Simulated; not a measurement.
# The cost of calculations on CH8BNS

CH8BNS has 12 atoms, and is taken here as neutral and with spin multiplicity 1. A geometry optimisation at the B3LYP-D4/6-31G* level (80 basis functions) needed 66 s, on 2 threads of an Arm Neoverse V1. Every run below took under five minutes.

Neighbour distances at the start include: B–S 1.87 Å, B–N 1.40 Å, B–C 1.58 Å, S–H 1.36 Å. No bond of normal length joins CH6BNS and H2, which come within 2.40 Å. Geometry optimisation, run with an electronic-structure code. Settings: 6-31G* (80 functions). B3LYP-D4 took 66 s on 2 threads of an Arm Neoverse V1. Result: energy −520.78173 hartree, dipole 2.92 D.

Neighbour distances at the start include: B–S 1.87 Å, B–N 1.40 Å, B–C 1.58 Å, S–H 1.35 Å. No bond of normal length joins CH6BNS and H2, which come within 2.40 Å. Geometry optimisation, computed with an electronic-structure code. Settings: 6-31G* (80 functions). PBE0-D4 took 55 s on 1 thread of an Intel Xeon 6975P-C (Granite Rapids). Result: energy −520.45266 hartree, dipole 2.96 D.

The B3LYP-D4 run was launched with `dft run input.yaml --threads 2 --pin off --max-ram 3072MiB --backend cpu --events-out ev --progress --plain --runs-dir out`.

Times are wall-clock times, each measured once on a shared host, where other jobs can slow it. The times of the program are those of a development build of December 2026. Unless noted, its times include a search for a lower state from other starts. Results belong to these settings; their convergence is not shown here.
